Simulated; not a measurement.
# How long does CCSD(T) take for C3H6N2Si2?

C3H6N2Si2 (SMILES N#C[SiH2]C#C[SiH2]N) has 13 atoms, and is taken here as neutral and with spin multiplicity 1. A run at the CCSD(T)/def2-SVP level (136 basis functions) needed 19 s, on 4 threads of an Arm Neoverse V1.

Neighbour distances include: Si–N 1.72 Å, Si–C 1.82 to 1.86 Å, C–N 1.16 Å, C–C 1.23 Å. Single points, computed with an electronic-structure code. Hardware for each run: 4 threads of an Arm Neoverse V1.

| Method | Basis | Energy (hartree) | Correlation energy (hartree) | Wall time | Notes |
| --- | --- | --- | --- | --- | --- |
| MP2 | def2-TZVPP (323 functions) | −805.05666 | −1.08349 | 12 s | 15 frozen orbitals |
| CCSD(T) | def2-SVP (136 functions) | −804.46891 | −0.97150 | 19 s | 15 frozen orbitals |

No cost ratio is given, since the runs differ in settings.

Another geometry was used too. Neighbour distances include: Si–N 1.72 Å, Si–C 1.84 to 1.87 Å, C–N 1.15 Å, C–C 1.21 Å. Single point, run with an electronic-structure code. Settings: def2-SVP (136 functions); no search from other starts. r²SCAN-D4 took 1.8 s on 4 threads of an Arm Neoverse V1. Result: energy −805.83864 hartree.

The CCSD(T)/def2-SVP run was launched with `dft run input.yaml --threads 4 --pin off --max-ram 7830MiB --events-out events.jsonl --progress --plain --runs-dir runs`.

Times are wall-clock times, each measured once on a shared host, where other jobs can slow it. The program was a development build of December 2026, and later builds may differ in speed. Unless noted, its times include a search for a lower state from other starts. Results belong to these settings; their convergence is not shown here.
